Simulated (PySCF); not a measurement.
# Timings for C3H7F3GeO: ωB97X-D and PBE0

C3H7F3GeO (SMILES CC[O][GeH2][C](F)(F)F) has 15 atoms, and is taken here as neutral and with spin multiplicity 1. An NMR calculation at the PBE0/pcSseg-1 level (195 basis functions) finished in 39 s in PySCF, on 1 thread of an Arm Neoverse V1. Every run below took under a minute.

Neighbour distances include: Ge–O 1.72 Å, Ge–C 2.03 Å, C–F 1.34 to 1.35 Å, C–O 1.43 Å. NMR calculations with field gradients, run with PySCF 2.14.0 (with in-house routines). Settings: density fitting. Hardware for each run: 1 thread of an Arm Neoverse V1.

| Method | Basis | Mean C shielding (ppm) | Mean H shielding (ppm) | HOMO–LUMO gap (eV) | Wall time |
| --- | --- | --- | --- | --- | --- |
| PBE0 | pcSseg-1 (195 functions) | 111.0 | 28.48 | 8.34 | 39 s |
| ωB97X-D | STO-3G (60 functions) | 176.6 | 31.44 | 13.20 | 11 s |

No cost ratio is given, since the runs differ in settings.

Times are wall-clock times, each measured once on a shared host, where other jobs can slow it. Results belong to these settings; their convergence is not shown here.
